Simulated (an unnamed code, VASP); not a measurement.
# What r²SCAN cost for Mn3C

The system is a crystal of composition Mn3C. A relaxation of cell and atoms at the r²SCAN level (4 atoms, 14×14×14 k mesh) finished in 4.2 min in the unnamed code, on 1 thread of an Arm Neoverse V1.

Starting cell: 4 atoms, space group Fm-3m, edges of 3.914 Å, angles of 60°, 10.60 Å³ per atom. Relaxation of cell and atoms, computed with the unnamed code. Further output: populations. Settings: plane waves to 500 eV with PAW; a 14×14×14 k mesh; spin-polarised. r²SCAN took 4.2 min on 1 thread of an Arm Neoverse V1. Result: relaxed volume 10.44 Å³/atom, no gap, net moment 7.13 μB.

Starting cell: 4 atoms, space group Fm-3m, edges of 3.773 Å, angles of 60°, 9.50 Å³ per atom. Relaxation of cell and atoms, computed with VASP 6.6.1. Further output: populations. Settings: plane waves to 600 eV with PAW (C, Mn_pv); a 16×16×16 k mesh; spin-polarised; PBE. Result: relaxed volume 9.49 Å³/atom, no gap, net moment 1.11 μB.

The r²SCAN run was launched with `dft run input.yaml --threads 1 --pin off --max-ram 2560MiB --backend cpu --events-out ev --progress --plain --runs-dir out`.

Times are wall-clock times, each measured once on a host shared with other jobs, which makes it rough. The times of the unnamed code are those of a development build of December 2026. With spin, its times can include a search for a lower state. Some runs may not have reached the lowest state. Results belong to these settings; their convergence is not shown here.
